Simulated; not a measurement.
# AlH3O at 11 levels of theory: results, times and hardware

AlH3O has 5 atoms, and is taken here as neutral and with spin multiplicity 1. A run at the CCSD(T)/def2-TZVPP level (115 basis functions) finished in 2.7 s, on 2 threads of an Arm Neoverse V2. Every run below took under ten seconds.

Neighbour distances: Al–O 1.68 Å, O–H 0.95 Å, H–H 0.75 Å. No bond of normal length joins AlHO and H2, which come within 2.70 Å. Single points, computed with an electronic-structure code. Hardware for each run: 2 threads of an Arm Neoverse V2.

| Method | Basis | Energy (hartree) | Correlation energy (hartree) | HOMO–LUMO gap (eV) | Wall time | Notes |
| --- | --- | --- | --- | --- | --- | --- |
| LDA | def2-TZVPP (115 functions) | −317.88422 | – | – | 0.35 s |  |
| PBE-D4 | def2-TZVPP (115 functions) | −319.28871 | – | – | 0.60 s |  |
| B97M-V | def2-TZVPP (115 functions) | −319.42478 | – | – | 3.0 s |  |
| r²SCAN-D4 | def2-TZVPP (115 functions) | −319.43823 | – | – | 1.2 s |  |
| B3LYP-D4 | def2-TZVPP (115 functions) | −319.54488 | – | – | 0.75 s |  |
| PBE0-D4 | def2-TZVPP (115 functions) | −319.30901 | – | 5.76 | 0.65 s |  |
| ωB97M-V | def2-TZVPP (115 functions) | −319.46520 | – | – | 2.5 s |  |
| B2PLYP | def2-TZVPP (115 functions) | −319.34530 | – | – | 1.1 s | 6 frozen orbitals |
| MP2 | def2-QZVPP (217 functions) | −318.95226 | −0.36006 | – | 2.7 s | 6 frozen orbitals |
| RPA@PBE | def2-TZVPP (115 functions) | −319.11833 | −0.56057 | – | 1.4 s | 6 frozen orbitals |
| CCSD(T) | def2-TZVPP (115 functions) | −318.94531 | −0.36419 | – | 2.7 s | 6 frozen orbitals |

At the same numerical settings on the same kind of machine, B2PLYP/def2-TZVPP took about 0.35 times as long as B97M-V/def2-TZVPP, RPA@PBE/def2-TZVPP about 0.45 times and CCSD(T)/def2-TZVPP about 0.88 times. A ratio under one can come from fewer iterations or a quieter host. No ratio to B97M-V/def2-TZVPP is drawn for B3LYP-D4/def2-TZVPP, PBE0-D4/def2-TZVPP or MP2/def2-QZVPP, because of different settings or a very short run.

The CCSD(T)/def2-TZVPP run was launched with `dft run in.yaml --threads 2 --pin off --events-out ev --progress --plain --max-ram 4352MiB`.

Times are wall-clock times, each measured once on a shared host, where other jobs can slow it. The program was a development build of December 2026, and later builds may differ in speed. Unless noted, its times include a search for a lower state from other starts. Results belong to these settings; their convergence is not shown here.
